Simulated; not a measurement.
How long does CCSD(T) take for C3H12ClGeN3?

C3H12ClGeN3 (SMILES C[NH][Ge]([Cl])([NH]C)[NH]C) has 20 atoms, and is taken here as neutral and with spin multiplicity 1. A run at the CCSD(T)/def2-TZVPP level (444 basis functions) needed 54 s, on one NVIDIA H100 GPU and 4 threads of an AMD EPYC 7R13 (Zen 3).

Neighbour distances include: Ge–Cl 2.17 Å, Ge–N 1.81 to 1.82 Å, C–N 1.45 Å, N–H 1.01 Å. Single points, computed with an electronic-structure code. Each run used one NVIDIA H100 GPU and 4 threads of an AMD EPYC 7R13 (Zen 3).

Method      Basis                       Energy (hartree)  Correlation energy (hartree)  HOMO–LUMO gap (eV)  Dipole (D)  Wall time  Notes
LDA         def2-TZVPP (444 functions)  −2816.07654       –                             4.79                –           4.8 s
BLYP-D4     def2-TZVPP (444 functions)  −2823.16178       –                             4.83                –           8.0 s
B97M-V      def2-TZVPP (444 functions)  −2822.67306       –                             5.53                –           11 s
r²SCAN-D4   def2-TZVPP (444 functions)  −2823.00570       –                             5.63                2.55        9.5 s      also forces
HSE06-D4    def2-TZVPP (444 functions)  −2822.44785       –                             6.46                –           8.0 s
PBE0-D4     def2-TZVPP (444 functions)  −2822.47197       –                             7.24                –           7.5 s
r²SCANh-D4  def2-TZVPP (444 functions)  −2822.98454       –                             6.48                –           7.0 s
B2PLYP      def2-TZVPP (444 functions)  −2822.46485       –                             –                   –           9.5 s      20 frozen orbitals
MP2         def2-QZVPP (861 functions)  −2821.04767       −1.96747                      –                   –           18 s       20 frozen orbitals
RPA@PBE     def2-TZVPP (444 functions)  −2821.49629       −2.58709                      –                   –           10 s       20 frozen orbitals
CCSD(T)     def2-TZVPP (444 functions)  −2820.74953       −1.73763                      –                   –           54 s       20 frozen orbitals

No ratio to LDA/def2-TZVPP is drawn for the higher levels, because of different settings or a GPU on a shared host.

The CCSD(T)/def2-TZVPP run was launched with:
    dft run in.yaml --threads 4 --pin off --events-out ev --progress --plain --max-ram 46080MiB --backend cuda --devices 0, --max-vram 37GiB

Times are wall-clock times, each measured once on a shared host, where other jobs can slow it. Other jobs may have used the GPU too. The program was a development build of December 2026, and later builds may differ in speed. Unless noted, its times include a search for a lower state from other starts. Results belong to these settings; their convergence is not shown here.
